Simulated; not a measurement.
# What PBE and CCSDT(Q) cost for GeAsH3

GeAsH3 has 5 atoms, and is taken here with a charge of +1 and with spin multiplicity 2. A run at the CCSDT(Q)/cc-pVDZ level (69 basis functions) finished in 59 s, on 1 thread of an Arm Neoverse V1. Every run below took under five minutes.

Neighbour distances: Ge–As 2.41 Å, As–H 1.52 Å, Ge–H 1.56 Å. Single points, computed with an electronic-structure code. Settings: unrestricted.

| Method | Basis | Energy (hartree) | Correlation energy (hartree) | Wall time | Hardware | Notes |
| --- | --- | --- | --- | --- | --- | --- |
| PBE | cc-pVDZ (69 functions) | −4313.62673 | – | 5.5 s | 1 thread, Arm Neoverse V1 |  |
| r²SCAN | cc-pVDZ (69 functions) | −4314.25412 | – | 17 s | 1 thread, Arm Neoverse V1 |  |
| HF | cc-pVDZ (69 functions) | −4310.94599 | – | 4.1 s | 1 thread, Arm Neoverse V1 |  |
| B3LYP | cc-pVDZ (69 functions) | −4314.37352 | – | 4.8 s | 1 thread, Arm Neoverse V1 |  |
| PBE0 | cc-pVDZ (69 functions) | −4313.74508 | – | 4.9 s | 1 thread, Arm Neoverse V1 |  |
| ωB97M-V | cc-pVDZ (69 functions) | −4314.02889 | – | 23 s | 1 thread, Arm Neoverse V1 |  |
| B2PLYP | cc-pVDZ (69 functions) | −4313.43710 | – | 6.0 s | 1 thread, Arm Neoverse V1 | 28 frozen orbitals |
| RPA@PBE | cc-pVDZ (69 functions) | −4311.25481 | −0.34968 | 9.5 s | 1 thread, Arm Neoverse V1 | 28 frozen orbitals |
| CCSD(T) | cc-pVDZ (69 functions) | −4311.15716 | −0.21117 | 26 s | 1 thread, Arm Neoverse V1 | 28 frozen orbitals |
| CCSD(T) | cc-pVTZ (128 functions) | −4311.34754 | −0.25488 | 12 s | 1 × NVIDIA H100 + 2 threads, AMD EPYC 7R13 (Zen 3) | 28 frozen orbitals; also forces |
| CCSDT(Q) | cc-pVDZ (69 functions) | −4311.15882 | −0.21282 | 59 s | 1 thread, Arm Neoverse V1 | 28 frozen orbitals |

No ratio to PBE/cc-pVDZ is drawn for the higher levels, because of different hardware or settings or searches for a lower state. CCSDT(Q)/cc-pVDZ lies 1.66 millihartree below CCSD(T)/cc-pVDZ.

The CCSDT(Q)/cc-pVDZ run was launched with `dft run in.yaml --threads 1 --pin off --events-out ev --progress --plain --max-ram 2393MiB`.

Each time is the wall time of a single run on a host shared with other jobs, which makes it rough. Other jobs may have used the GPU too. The program was a development build of December 2026, and later builds may differ in speed. Unless noted, its times include a search for a lower state from other starts. Results belong to these settings; their convergence is not shown here.
